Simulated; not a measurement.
The cost of calculations on C2H5BrSn

C2H5BrSn (SMILES C[CH](Br)[SnH]) has 9 atoms, and is taken here as neutral and with spin multiplicity 1. A run at the r²SCAN-D4/def2-SVP level (111 basis functions) needed 1.8 s, on 2 threads of an Intel Xeon Platinum 8375C (Ice Lake). Every run below took under ten seconds.

Neighbour distances include: Sn–C 2.30 Å, C–Br 2.01 Å, C–C 1.51 Å, Sn–H 1.84 Å. Single points, computed with an electronic-structure code. Each run used 2 threads of an Intel Xeon Platinum 8375C (Ice Lake).

Method     Basis                     Energy (hartree)  Wall time  Notes
r²SCAN-D4  def2-SVP (111 functions)  −2867.28559       1.8 s      no search from other starts; core potential
HF         STO-3G (60 functions)     −8585.62473       0.60 s

No ratio is drawn from the two times, since the runs differ in settings.

The r²SCAN-D4/def2-SVP run was launched with:
    dft run input.yaml --threads 2 --pin off --max-ram 4350MiB --events-out events.jsonl --progress --plain --runs-dir runs

Times are wall-clock times, each measured once on a shared host, where other jobs can slow it. The times of the program are those of a development build of December 2026. Unless noted, its times include a search for a lower state from other starts. The results hold for the settings shown, and need not be converged.
